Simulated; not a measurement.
# What r²SCAN and HSE06 cost for SrZrO3

The system is a periodic cell of composition SrZrO3. A run at the HSE06 level (135 atoms, 1×1×1 k mesh) finished in 84 s, on one NVIDIA GB200 GPU and 8 threads of an Arm Neoverse V2.

Cell: 135 atoms, space group Pm-3m, edges of 12.386 Å, angles of 90°, 14.08 Å³ per atom. Single points with forces, populations and analysis of states, computed with an electronic-structure code. Settings: a 1×1×1 k mesh; no spin polarisation. Each one ran with one NVIDIA GB200 GPU and 8 threads of an Arm Neoverse V2.

| Method | Basis | Gap (eV) | Wall time |
| --- | --- | --- | --- |
| r²SCAN | PAW, 500 eV | 4.19 | 6.1 s |
| HSE06 | PAW, 420 eV | 5.18 | 84 s |

No cost ratio is given, since the runs differ in settings.

The HSE06 run was launched with `dft run in.yaml --threads 8 --pin off --max-ram 118750MiB --runs-dir r --events-out ev --progress --plain --backend cuda --devices 0, --max-vram 170GiB`.

Each time is the wall time of a single run on a host shared with other jobs, which makes it rough. Other jobs may have used the GPU too. The program was a development build of December 2026, and later builds may differ in speed. Gaps are read on the k mesh, which can miss the band edges. The results hold for the settings shown, and need not be converged.
